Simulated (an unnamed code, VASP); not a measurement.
# CaTl2O4: PBEsol and r²SCAN

The system is a crystal of composition CaTl2O4. A relaxation of cell and atoms at the r²SCAN+rVV10 level (7 atoms, 6×6×6 k mesh) took 58 s in the unnamed code, on 4 threads of an Arm Neoverse V1.

Starting cell: 7 atoms, space group I-42m, edges of 6.602 Å, angles of 135.9°, 135.9° and 64.1°, 19.62 Å³ per atom. Relaxation of cell and atoms, computed with the unnamed code. Settings: plane waves to 500 eV with PAW; a 6×6×6 k mesh; no spin polarisation. r²SCAN+rVV10 took 58 s on 4 threads of an Arm Neoverse V1. Result: relaxed volume 19.43 Å³/atom, gap 1.01 eV.

The cell is the same as at the start above. Single point with forces and stress, computed with VASP 6.6.1. Settings: plane waves to 600 eV with PAW (Ca_sv, O, Tl_d); a 6×6×6 k mesh; no spin polarisation; PBEsol. Result: gap 0.73 eV, pressure 0.2 GPa, largest force 0.027 eV/Å.

The r²SCAN+rVV10 run was launched with `dft run input.yaml --threads 4 --pin off --max-ram 4608MiB --backend cpu --events-out ev --progress --plain --runs-dir out`.

Times are wall-clock times, each measured once on a shared host, where other jobs can slow it. The times of the unnamed code are those of a development build of December 2026. Gaps are read on the k mesh, which can miss the band edges. The results hold for the settings shown, and need not be converged.
